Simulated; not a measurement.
# SiHCl2 at 6 levels of theory: results, times and hardware

SiHCl2 has 4 atoms, and is taken here with a charge of +1 and with spin multiplicity 1. A run at the CCSD(T)/def2-TZVPP level (140 basis functions) finished in 13 s, on 2 threads of an Arm Neoverse V1. Every run below took under a minute.

Neighbour distances: Si–Cl 1.99 to 2.52 Å, Cl–H 1.29 Å. Single points, computed with an electronic-structure code. Settings: def2-TZVPP (140 functions). Hardware for each run: 2 threads of an Arm Neoverse V1.
- PBE-D4: 1.9 s; energy −1209.74346 hartree
- r²SCAN-D4: 3.4 s; energy −1210.16727 hartree
- B3LYP-D4: 3.2 s; energy −1210.31501 hartree
- PBE0-D4: 3.0 s; energy −1209.83601 hartree, HOMO–LUMO gap 5.64 eV
- ωB97M-V: 7.5 s; energy −1210.20083 hartree
- CCSD(T) (15 frozen orbitals): 13 s; energy −1208.83516 hartree, correlation energy −0.53838 hartree

At the same numerical settings on the same kind of machine, r²SCAN-D4 took about 1.8 times as long as PBE-D4, ωB97M-V about 4.0 times and CCSD(T) about 7.0 times.

The CCSD(T) run was launched with `dft run in.yaml --threads 2 --pin off --events-out ev --progress --plain --max-ram 4352MiB`.

Each time is the wall time of a single run on a shared host, where other jobs can slow it. The program was a development build of December 2026, and later builds may differ in speed. Unless noted, its times include a search for a lower state from other starts. Results belong to these settings; their convergence is not shown here.
